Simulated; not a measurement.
How long does PBE0 take for C4H2Li2?

C4H2Li2 has 8 atoms, and is taken here as neutral and with spin multiplicity 3, which need not be its ground state. A run at the PBE0-D4/def2-TZVP level (164 basis functions) took 6.0 s, on 4 threads of an Arm Neoverse V2. Every run below took under ten seconds.

Neighbour distances: C–C 1.23 Å, Li–C 2.03 to 2.09 Å, Li–Li 2.43 Å, C–H 1.08 Å. Single points, computed with an electronic-structure code. Settings: def2-TZVP (164 functions); unrestricted; no search from other starts. Each run used 4 threads of an Arm Neoverse V2.

Method     Energy (hartree)  Wall time  Notes
PBE-D4     −168.22117        4.1 s      started from an earlier run
r²SCAN-D4  −168.36844        7.5 s      started from an earlier run
PBE0-D4    −168.23618        6.0 s

No ratio to PBE-D4 is drawn for r²SCAN-D4 or PBE0-D4, because of different settings or a start from an earlier run.

The PBE0-D4 run was launched with:
    dft run in.yaml --threads 4 --pin off --events-out ev --progress --plain --max-ram 3916MiB

Each time is the wall time of a single run on a host shared with other jobs, which makes it rough. The times of the program are those of a development build of December 2026. The results hold for the settings shown, and need not be converged.
